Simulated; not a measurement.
# The cost of calculations on GeSiNH2F2

GeSiNH2F2 (SMILES F[Si]1(F)[NH][GeH]1) has 7 atoms, and is taken here as neutral and with spin multiplicity 2. A run at the CCSD(T)/def2-SVP level (102 basis functions) took 25 s, on 2 threads of an Intel Xeon 6975P-C (Granite Rapids).

Neighbour distances include: Ge–Si 2.34 Å, Ge–N 1.97 Å, Si–F 1.60 to 1.61 Å, Si–N 1.69 Å. Single points, computed with an electronic-structure code. Settings: unrestricted. Each one ran with 2 threads of an Intel Xeon 6975P-C (Granite Rapids).
- PBE0 (def2-TZVPD, 232 functions; also forces): 10 s; energy −2621.73118 hartree, dipole 2.15 D
- MP2 (def2-TZVPP, 211 functions; 17 frozen orbitals): 7.8 s; energy −2620.06814 hartree, correlation energy −1.04673 hartree
- CCSD(T) (def2-SVP, 102 functions; 17 frozen orbitals): 25 s; energy −2619.18254 hartree, correlation energy −0.87261 hartree

No ratio to PBE0/def2-TZVPD is drawn for MP2/def2-TZVPP or CCSD(T)/def2-SVP, since the runs differ in settings.

The CCSD(T)/def2-SVP run was launched with `dft run input.yaml --threads 2 --pin off --max-ram 4350MiB --events-out events.jsonl --progress --plain --runs-dir runs`.

Each time is the wall time of a single run on a host shared with other jobs, which makes it rough. The times of the program are those of a development build of December 2026. Unless noted, its times include a search for a lower state from other starts. Results belong to these settings; their convergence is not shown here.
